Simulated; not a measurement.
# C16H11NS at 2 levels of theory: results, times and hardware

C16H11NS (SMILES Cc1cccc2ncc3c4ccccc4sc3c12) has 29 atoms, and is taken here as neutral and with spin multiplicity 1. A run at the r²SCAN-D4/def2-SVP level (311 basis functions) needed 2.8 s, on 8 threads of an Intel Xeon 6975P-C (Granite Rapids).

Neighbour distances: C–S 1.75 Å, C–N 1.30 to 1.35 Å, C–C 1.37 to 1.50 Å, C–H 1.08 to 1.09 Å. Single points, computed with an electronic-structure code. Each one ran with 8 threads of an Intel Xeon 6975P-C (Granite Rapids).
- r²SCAN-D4 (def2-SVP, 311 functions; no search from other starts): 2.8 s; energy −1068.30491 hartree, HOMO–LUMO gap 3.42 eV
- HF (STO-3G, 105 functions): 0.64 s; energy −1051.83046 hartree

No ratio is drawn from the two times, since the runs differ in settings.

The r²SCAN-D4/def2-SVP run was launched with `dft run input.yaml --threads 8 --pin off --max-ram 20880MiB --events-out events.jsonl --progress --plain --runs-dir runs`.

Each time is the wall time of a single run on a shared host, where other jobs can slow it. The program was a development build of December 2026, and later builds may differ in speed. Unless noted, its times include a search for a lower state from other starts. The results hold for the settings shown, and need not be converged.
